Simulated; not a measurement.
# What PBE and CCSD(T) cost for B2H2O2

B2H2O2 has 6 atoms, and is taken here as neutral and with spin multiplicity 1. A run at the CCSD(T)/def2-TZVPP level (152 basis functions) finished in 18 s, on 2 threads of an Arm Neoverse V2. Every run below took under a minute.

Neighbour distances: B–O 1.20 Å, B–H 1.17 Å. No bond of normal length joins BHO and BHO, which come within 2.93 Å. Single points, computed with an electronic-structure code. Settings: def2-TZVPP (152 functions). Each run used 2 threads of an Arm Neoverse V2.
- PBE-D4: 1.1 s; energy −201.26535 hartree
- r²SCAN-D4: 2.2 s; energy −201.39404 hartree
- B3LYP-D4: 1.4 s; energy −201.52578 hartree
- PBE0-D4: 1.2 s; energy −201.26595 hartree, HOMO–LUMO gap 9.74 eV
- ωB97M-V: 4.1 s; energy −201.44509 hartree
- CCSD(T) (4 frozen orbitals): 18 s; energy −201.11680 hartree, correlation energy −0.69395 hartree

On like hardware and at like settings, r²SCAN-D4 took about 2.0 times as long as PBE-D4, ωB97M-V about 3.7 times and CCSD(T) about 16 times.

The CCSD(T) run was launched with `dft run in.yaml --threads 2 --pin off --events-out ev --progress --plain --max-ram 4352MiB`.

Each time is the wall time of a single run on a shared host, where other jobs can slow it. The program was a development build of December 2026, and later builds may differ in speed. Unless noted, its times include a search for a lower state from other starts. The results hold for the settings shown, and need not be converged.
